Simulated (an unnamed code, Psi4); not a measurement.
# How long does PBE0 take for GaHOCl?

GaHOCl has 4 atoms, and is taken here with a charge of +1 and with spin multiplicity 1. A run at the PBE0/def2-SVPD level (96 basis functions) finished in 8.4 s in Psi4, on 1 thread of an Intel Xeon Platinum 8259CL (Cascade Lake).

Neighbour distances: Ga–Cl 2.15 Å, Ga–O 1.81 Å, Ga–H 1.54 Å. Single point, computed with Psi4 1.11. Settings: def2-SVPD (96 functions); density fitting. PBE0 took 8.4 s on 1 thread of an Intel Xeon Platinum 8259CL (Cascade Lake). Result: energy −2459.46386 hartree, HOMO–LUMO gap 1.19 eV.

Another geometry was used too. Neighbour distances: Ga–Cl 2.20 Å, Ga–O 1.80 Å, Ga–H 1.52 Å. Single point, run with the unnamed code. Settings: STO-3G (33 functions); unrestricted HF. Result: energy −2429.75083 hartree.

⟨S²⟩ of the unrestricted determinant reaches 1.74, against 0.00 for a pure spin state.

The PBE0/def2-SVPD run was launched with `psi4 calc.inp calc.out -n 1`.

Times are wall-clock times, each measured once on a shared host, where other jobs can slow it. The unnamed code was a development build of December 2026. Results belong to these settings; their convergence is not shown here.
